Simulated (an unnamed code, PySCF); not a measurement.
C3HF5O2 at 9 levels of theory: results, times and hardware

C3HF5O2 (SMILES O=C(O)C(F)(F)C(F)(F)F) has 11 atoms, and is taken here as neutral and with spin multiplicity 1.

Neighbour distances: C–F 1.32 to 1.34 Å, C–O 1.19 to 1.33 Å, C–C 1.54 to 1.55 Å, O–H 0.97 Å. Single points, computed with the unnamed code. Settings: def2-TZVPP. Each one ran with 8 threads of an AMD EPYC (Zen 3).

Method     Energy (hartree)  Wall time  Notes
LDA        −759.71336        13 s
PBE-D4     −764.19127        18 s
r²SCAN-D4  −764.60586        28 s
B3LYP-D4   −764.93769        26 s
PBE0-D4    −764.18138        24 s
ωB97M-V    −764.75516        49 s
B2PLYP     −764.48192        51 s       10 frozen orbitals

No ratio to PBE-D4 is drawn for the higher levels, because of possibly different loads on the hosts.

Another geometry was used too. Neighbour distances: C–F 1.33 to 1.35 Å, C–O 1.19 to 1.31 Å, C–C 1.56 Å, O–H 0.97 Å. TDDFT calculations with polarisability, run with PySCF 2.14.0 (with in-house routines). Settings: density fitting. Each one ran with 1 thread of an Arm Neoverse V1.

Method  Basis                      Lowest singlet excitation (eV)  HOMO–LUMO gap (eV)  Notes
revPBE  pcSseg-0 (92 functions)    5.43                            5.17                1 singlet and 2 triplets
PBE0    def2-SVPD (229 functions)  5.63                            7.92                6 singlets and 2 triplets

The B2PLYP/def2-TZVPP run was launched with:
    dft run input.yaml --threads 8 --pin off --max-ram 22528MiB --backend cpu --events-out ev --progress --plain --runs-dir out

Each time is the wall time of a single run on a host shared with other jobs, which makes it rough. The times of the unnamed code are those of a development build of December 2026. Unless noted, its times include a search for a lower state from other starts. The results hold for the settings shown, and need not be converged.
